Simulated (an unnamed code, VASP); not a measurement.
# How long does PBE0 take for LaAuIn?

The system is a crystal of composition LaAuIn. A run at the PBE0 level (9 atoms, 2×2×3 k mesh) finished in 20 min in VASP, with 4 MPI ranks on an AMD EPYC 7R13 (Zen 3).

Starting cell: 9 atoms, space group P-62m, edges of 7.727, 7.727 and 4.315 Å, angles of 90°, 90° and 120°, 24.79 Å³ per atom. Relaxation of cell and atoms, run with the unnamed code. Settings: plane waves to 500 eV with PAW (an earlier set); a 5×5×7 k mesh; no spin polarisation; r²SCAN. Result: relaxed volume 25.45 Å³/atom, no gap.

Another cell: 9 atoms, space group P-62m, edges of 7.960, 7.960 and 3.990 Å, angles of 90°, 90° and 120°, 24.33 Å³ per atom. Single point with forces and stress, run with VASP 6.6.1. Settings: plane waves to 400 eV with PAW (Au, In_d, La); a 2×2×3 k mesh; no spin polarisation. PBE0 (PRECFOCK = Fast) took 20 min with 4 MPI ranks on an AMD EPYC 7R13 (Zen 3). Result: no gap, pressure 4.6 GPa, largest force 0.480 eV/Å.

The time of PBE0 includes a first step with PBE, which took 32 s.

Each step of the PBE0 run was launched with `mpirun -np 4 vasp_std > vasp.out`.

Each time is the wall time of a single run on a shared host, where other jobs can slow it. The 2×2×3 mesh is coarse, and a denser one would cost more. The results hold for the settings shown, and need not be converged.
